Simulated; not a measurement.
# C6H5ClFN at 3 levels of theory: results, times and hardware

C6H5ClFN (SMILES C=Cc1[nH]c(Cl)cc1F) has 14 atoms, and is taken here as neutral and with spin multiplicity 1. A run at the CCSD(T)/def2-SVP level (155 basis functions) took 60 s, on 4 threads of an Arm Neoverse V1. Every run below took under five minutes.

Neighbour distances include: C–Cl 1.72 Å, C–F 1.34 Å, C–N 1.37 to 1.39 Å, C–C 1.35 to 1.44 Å. Single points, run with an electronic-structure code. Each one ran with 4 threads of an Arm Neoverse V1.

| Method | Basis | Energy (hartree) | Correlation energy (hartree) | Wall time | Notes |
| --- | --- | --- | --- | --- | --- |
| MP2 | def2-TZVPP (360 functions) | −845.19941 | −1.58771 | 18 s | 13 frozen orbitals |
| CCSD(T) | def2-SVP (155 functions) | −844.37772 | −1.36314 | 60 s | 13 frozen orbitals |

No cost ratio is given, since the runs differ in settings.

Another geometry was used too. Neighbour distances include: C–Cl 1.71 Å, C–F 1.34 Å, C–N 1.35 to 1.37 Å, C–C 1.33 to 1.44 Å. Single point, run with an electronic-structure code. Settings: def2-SVP (155 functions); no search from other starts. r²SCAN-D4 took 2.3 s on 4 threads of an Arm Neoverse V1. Result: energy −845.74027 hartree.

The CCSD(T)/def2-SVP run was launched with `dft run input.yaml --threads 4 --pin off --max-ram 7830MiB --events-out events.jsonl --progress --plain --runs-dir runs`.

Times are wall-clock times, each measured once on a shared host, where other jobs can slow it. The times of the program are those of a development build of December 2026. Unless noted, its times include a search for a lower state from other starts. Results belong to these settings; their convergence is not shown here.
